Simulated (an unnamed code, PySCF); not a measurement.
# The cost of calculations on C2H10BNO

C2H10BNO (SMILES [BH3-][NH2+]COC) has 15 atoms, and is taken here as neutral and with spin multiplicity 1.

Neighbour distances include: C–O 1.41 Å, C–N 1.45 Å, B–N 1.65 Å, N–H 1.02 Å. Single points, run with the unnamed code. Each run used 2 threads of an Intel Xeon at 2.7 GHz.

| Method | Basis | Energy (hartree) | Wall time | Notes |
| --- | --- | --- | --- | --- |
| r²SCAN-D4 | def2-SVP (120 functions) | −236.71572 | 1.9 s | no search from other starts |
| HF | STO-3G (35 functions) | −232.58862 | 0.33 s |  |

No cost ratio is given, since the runs differ in settings.

Another geometry was used too. Neighbour distances include: C–O 1.40 to 1.41 Å, C–N 1.46 Å, B–N 1.65 Å, N–H 1.02 Å. TDDFT calculation with polarisability, run with PySCF 2.14.0 (with in-house routines). Settings: aug-cc-pVDZ (205 functions); density fitting; B3LYP (3 singlets and 2 triplets). Result: lowest singlet excitation 6.15 eV, HOMO–LUMO gap 6.94 eV.

The r²SCAN-D4/def2-SVP run was launched with `dft run input.yaml --threads 2 --pin off --max-ram 4350MiB --events-out events.jsonl --progress --plain --runs-dir runs`.

Each time is the wall time of a single run on a shared host, where other jobs can slow it. The unnamed code was a development build of December 2026, and later builds may differ in speed. Unless noted, its times include a search for a lower state from other starts. The results hold for the settings shown, and need not be converged.
